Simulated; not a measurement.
# What PBE and CCSD(T) cost for CH6BFSSi

CH6BFSSi (SMILES BCS[SiH2]F) has 11 atoms, and is taken here as neutral and with spin multiplicity 1. A run at the CCSD(T)/def2-TZVPP level (261 basis functions) finished in 3.0 min, on 4 threads of an Arm Neoverse V1. Every run below took under five minutes.

Neighbour distances include: Si–S 2.10 Å, Si–F 1.60 Å, C–S 1.82 Å, B–C 1.55 Å. Single points, run with an electronic-structure code. Each run used 4 threads of an Arm Neoverse V1.

| Method | Basis | Energy (hartree) | Correlation energy (hartree) | HOMO–LUMO gap (eV) | Dipole (D) | Wall time | Notes |
| --- | --- | --- | --- | --- | --- | --- | --- |
| PBE-D4 | def2-TZVPP (261 functions) | −853.72735 | – | 3.36 | 1.43 | 3.0 s | also forces |
| r²SCAN-D4 | def2-TZVPP (261 functions) | −854.10815 | – | 4.04 | 1.51 | 5.5 s | also forces |
| PBE0-D4 | def2-TZVPP (261 functions) | −853.80624 | – | 5.62 | – | 3.6 s |  |
| ωB97M-V | def2-TZVPP (261 functions) | −854.13611 | – | 9.77 | 1.44 | 12 s | also forces |
| ωB97X-V | def2-TZVPP (261 functions) | −854.09076 | – | 10.21 | – | 8.5 s |  |
| B2PLYP | def2-TZVPP (261 functions) | −853.87919 | – | – | – | 6.0 s | 13 frozen orbitals |
| MP2 | def2-QZVPP (491 functions) | −853.02734 | −0.88630 | – | – | 25 s | 13 frozen orbitals |
| CCSD(T) | def2-TZVPP (261 functions) | −853.01708 | −0.90460 | – | – | 3.0 min | 13 frozen orbitals |

At the same numerical settings on the same kind of machine, r²SCAN-D4/def2-TZVPP took about 1.8 times as long as PBE-D4/def2-TZVPP, and ωB97M-V/def2-TZVPP about 4.0 times. No ratio to PBE-D4/def2-TZVPP is drawn for the other higher levels, since the runs differ in settings.

The CCSD(T)/def2-TZVPP run was launched with `dft run in.yaml --threads 4 --pin off --events-out ev --progress --plain --max-ram 10444MiB`.

Each time is the wall time of a single run on a shared host, where other jobs can slow it. The program was a development build of December 2026, and later builds may differ in speed. Unless noted, its times include a search for a lower state from other starts. The results hold for the settings shown, and need not be converged.
